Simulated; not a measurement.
# Ga2Sb2: results and run times by method

Ga2Sb2 has 4 atoms, and is taken here with a charge of +1 and with spin multiplicity 2. A run at the CCSD(T)/def2-SVP level (116 basis functions) took 57 s, on 4 threads of an Arm Neoverse V2, building on an earlier run. Every run below took under a minute.

Neighbour distances: Sb–Sb 2.81 Å, Ga–Sb 2.80 Å. Single points, run with an electronic-structure code. Settings: unrestricted; no search from other starts. Each one ran with 4 threads of an Arm Neoverse V2.

| Method | Basis | Energy (hartree) | Correlation energy (hartree) | Wall time | Notes |
| --- | --- | --- | --- | --- | --- |
| LDA | def2-TZVP (196 functions) | −4323.29601 | – | 2.0 s | core potential; started from an earlier run |
| PBE-D4 | def2-TZVP (196 functions) | −4329.49020 | – | 3.8 s | core potential; started from an earlier run |
| B97M-V | def2-TZVP (196 functions) | −4329.29697 | – | 17 s | core potential; started from an earlier run |
| r²SCAN-D4 | def2-TZVP (196 functions) | −4330.21790 | – | 27 s | core potential; started from an earlier run |
| HF | STO-3G (90 functions) | −16304.63784 | – | 16 s |  |
| PBE0-D4 | def2-TZVP (196 functions) | −4329.56958 | – | 13 s | core potential; started from an earlier run; also forces |
| MP2 | def2-TZVP (196 functions) | −4325.92144 | −1.05008 | 11 s | 26 frozen orbitals; core potential; started from an earlier run |
| RPA@PBE | def2-TZVP (196 functions) | −4326.27485 | −1.49477 | 9.0 s | 26 frozen orbitals; core potential; started from an earlier run |
| CCSD(T) | def2-SVP (116 functions) | −4324.98028 | −0.62313 | 57 s | 26 frozen orbitals; core potential; started from an earlier run |

No ratio to PBE-D4/def2-TZVP is drawn for the higher levels, because of different settings or a start from an earlier run. ⟨S²⟩ of the unrestricted determinant reaches 2.79, against 0.75 for a pure spin state.

The CCSD(T)/def2-SVP run was launched with `dft run in.yaml --threads 4 --pin off --events-out ev --progress --plain --max-ram 4787MiB`.

Times are wall-clock times, each measured once on a shared host, where other jobs can slow it. The program was a development build of December 2026, and later builds may differ in speed. Results belong to these settings; their convergence is not shown here.
